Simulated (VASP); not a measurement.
# NaBeHf at 2 levels of theory: results, times and hardware

The system is a crystal of composition NaBeHf. A run at the r²SCAN level (6 atoms, 5×5×2 k mesh) finished in 5.1 min in VASP, with 1 MPI rank on an Intel Xeon Platinum 8375C (Ice Lake). Every run below took under ten minutes.

Cell: 6 atoms, space group P6_3/mmc, edges of 3.902, 3.902 and 8.776 Å, angles of 90°, 90° and 120°, 19.29 Å³ per atom. Single points with forces and stress, run with VASP 6.6.1. Settings: a 5×5×2 k mesh; no spin polarisation. Each one ran with 1 MPI rank on an Intel Xeon Platinum 8375C (Ice Lake).

| Method | Basis | Gap (eV) | Pressure (GPa) | Wall time |
| --- | --- | --- | --- | --- |
| RPBE | PAW (Be, Hf_pv, Na_pv), 600 eV | none | 12.6 | 68 s |
| r²SCAN | PAW (Be, Hf_pv, Na_pv), 660 eV | none | 9.8 | 5.1 min |

No cost ratio is given, since the runs differ in settings. The time of r²SCAN includes a first step with PBE, which took 86 s.

Each step of the r²SCAN run was launched with `mpirun -np 1 vasp_std > vasp.out`.

Each time is the wall time of a single run on a shared host, where other jobs can slow it. The results hold for the settings shown, and need not be converged.
